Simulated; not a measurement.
# Timings for C2H4GeN2Si: r²SCAN, CCSD(T) and more

C2H4GeN2Si (SMILES N#[C][GeH]([SiH3])[C]#N) has 10 atoms, and is taken here as neutral and with spin multiplicity 1. A run at the CCSD(T)/def2-SVP level (126 basis functions) took 39 s, on 2 threads of an Intel Xeon at 2.5 GHz (Skylake/Cascade Lake). Every run below took under a minute.

Neighbour distances include: Ge–Si 2.40 Å, Ge–C 1.93 Å, C–N 1.17 Å, Ge–H 1.54 Å. Single points, run with an electronic-structure code. Hardware for each run: 2 threads of an Intel Xeon at 2.5 GHz (Skylake/Cascade Lake).
- MP2 (def2-TZVPP, 270 functions; 18 frozen orbitals): 28 s; energy −2552.38243 hartree, correlation energy −1.04966 hartree
- CCSD(T) (def2-SVP, 126 functions; 18 frozen orbitals): 39 s; energy −2551.69432 hartree, correlation energy −0.94965 hartree

No ratio is drawn from the two times, since the runs differ in settings.

Another geometry was used too. Neighbour distances include: Ge–Si 2.36 Å, Ge–C 1.92 Å, C–N 1.15 Å, Ge–H 1.52 Å. Single point, run with an electronic-structure code. Settings: def2-SVP (126 functions); no search from other starts. r²SCAN-D4 took 6.0 s on 2 threads of an Intel Xeon at 2.5 GHz (Skylake/Cascade Lake). Result: energy −2553.94040 hartree, HOMO–LUMO gap 6.70 eV.

The CCSD(T)/def2-SVP run was launched with `dft run input.yaml --threads 2 --pin off --max-ram 5220MiB --events-out events.jsonl --progress --plain --runs-dir runs`.

Times are wall-clock times, each measured once on a shared host, where other jobs can slow it. The times of the program are those of a development build of December 2026. Unless noted, its times include a search for a lower state from other starts. Results belong to these settings; their convergence is not shown here.
